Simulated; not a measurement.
# CH4MgO2 at 2 levels of theory: results, times and hardware

CH4MgO2 has 8 atoms, and is taken here as neutral and with spin multiplicity 1. A run at the r²SCAN-D4/def2-SVP level (80 basis functions) took 4.8 s, on 1 thread of an AMD EPYC (Zen 3).

Neighbour distances include: Mg–O 2.14 to 2.38 Å, Mg–C 2.35 Å, C–O 1.19 to 1.32 Å, Mg–H 1.61 to 1.68 Å. Single points, run with an electronic-structure code. Each one ran with 1 thread of an AMD EPYC (Zen 3).
- r²SCAN-D4 (def2-SVP, 80 functions; no search from other starts): 4.8 s; energy −390.65406 hartree
- HF (STO-3G, 28 functions): 0.64 s; energy −384.42993 hartree

No ratio is drawn from the two times, since the runs differ in settings.

The r²SCAN-D4/def2-SVP run was launched with `dft run input.yaml --threads 1 --pin off --max-ram 2610MiB --events-out events.jsonl --progress --plain --runs-dir runs`.

Times are wall-clock times, each measured once on a shared host, where other jobs can slow it. The times of the program are those of a development build of December 2026. Unless noted, its times include a search for a lower state from other starts. The results hold for the settings shown, and need not be converged.
